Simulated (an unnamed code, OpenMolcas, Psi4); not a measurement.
# The cost of calculations on HfHOCl3

HfHOCl3 has 6 atoms, and is taken here with a charge of +1 and with spin multiplicity 2. A run at the CCSD(T)/def2-SVP level (105 basis functions) needed 8.1 min in the unnamed code, on 1 thread of an Arm Neoverse V2.

Neighbour distances: Hf–Cl 2.34 Å, Hf–O 1.88 Å, O–H 0.95 Å. Single points, run with the unnamed code. Settings: def2-SVP (105 functions); unrestricted; core potential. Each run used 1 thread of an Arm Neoverse V2.

| Method | Energy (hartree) | Correlation energy (hartree) | Wall time | Notes |
| --- | --- | --- | --- | --- |
| BLYP | −1503.84141 | – | 1.7 min |  |
| PBE | −1503.25456 | – | 1.7 min |  |
| r²SCAN | −1503.77214 | – | 5.7 min |  |
| HF | −1500.84054 | – | 57 s |  |
| B3LYP | −1503.92050 | – | 1.9 min |  |
| PBE0 | −1503.30924 | – | 99 s |  |
| ωB97M-V | −1503.67994 | – | 11 min |  |
| B2PLYP | −1503.21977 | – | 1.7 min | 16 frozen orbitals |
| MP2 | −1501.62227 | −0.78173 | 80 s | 16 frozen orbitals |
| CCSD(T) | −1501.69137 | −0.85083 | 8.1 min | 16 frozen orbitals |

No ratio to PBE is drawn for the higher levels, because of different settings or searches for a lower state. MP2 gives 92 % of the correlation energy of CCSD(T). The T1 diagnostic reaches 0.059, so coupled cluster is less dependable here than usual.

The geometry is the same as above. Single points, run with Psi4 1.11. Settings: def2-SVP (105 functions); unrestricted; core potential.

| Method | Energy (hartree) | Correlation energy (hartree) | Notes |
| --- | --- | --- | --- |
| TPSS | −1503.95295 | – |  |
| HF | −1500.82131 | – |  |
| ωB97M-V | −1503.67986 | – |  |
| DSD-PBEP86 | −1502.49465 | – | 16 frozen orbitals; density fitting for correlation |
| MP2 | −1501.63312 | −0.81181 | 16 frozen orbitals |
| MP3 | −1501.65317 | −0.83187 | 16 frozen orbitals |
| CCSD | −1501.66278 | −0.84147 | 16 frozen orbitals |

MP2 gives 96 % of the correlation energy of CCSD.

The geometry is the same as above. Single points, run with OpenMolcas 26.06. Settings: def2-SVP (105 functions); unrestricted; core potential. Hardware for each run: 1 thread of an Intel Xeon 6975P-C (Granite Rapids).

| Method | Energy (hartree) |
| --- | --- |
| PBE | −1503.25456 |
| r²SCAN | −1503.77212 |
| HF | −1500.82131 |
| B3LYP | −1503.92050 |

The CCSD(T) run was launched with `dft run molecule.yaml --threads 1 --pin off --max-ram 3480MiB --events-out events.jsonl --progress --plain --runs-dir runs`.

Times are wall-clock times, each measured once on a shared host, where other jobs can slow it. The unnamed code was a development build of December 2026, and later builds may differ in speed. Unless noted, its times include a search for a lower state from other starts. Results belong to these settings; their convergence is not shown here.
